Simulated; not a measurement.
How long does HSE06 take for LiIn15P15?

The system is a supercell of composition LiIn15P15. A run at the HSE06 level (31 atoms, 1×1×1 shifted k mesh) finished in 53 s, on one NVIDIA H100 GPU and 2 threads of an AMD EPYC 7R13 (Zen 3), building on an earlier run. Every run below took under a minute.

Cell: 31 atoms, edges of 10.233 Å, angles of 109.5°, 26.61 Å³ per atom. Single points with forces, run with an electronic-structure code. Settings: a 1×1×1 shifted k mesh; spin-polarised; total moment held. Each run used one NVIDIA H100 GPU and 2 threads of an AMD EPYC 7R13 (Zen 3).

Method  Basis                         Gap (eV)  Largest force (eV/Å)  Net moment (μB)  Wall time  Notes
PBE     PAW (an earlier set), 550 eV  0.39      0.010                 1.00             7.8 s
r²SCAN  PAW (an earlier set), 500 eV  0.63      0.186                 1.00             5.6 s
HSE06   PAW (an earlier set), 420 eV  –         0.196                 –                53 s       started from an earlier run; also populations, field gradients and analysis of states

No ratio to PBE is drawn for r²SCAN or HSE06, since the runs differ in settings. At one k point in this cell, the results of HSE06 may be off.

Times are wall-clock times, each measured once on a host shared with other jobs, which makes it rough. Other jobs may have used the GPU too. The times of the program are those of a development build of December 2026. With spin, its times can include a search for a lower state. Gaps lie between the cell's highest filled and lowest empty level on the k mesh. The 1×1×1 mesh is coarse, and a denser one would cost more. The results hold for the settings shown, and need not be converged.
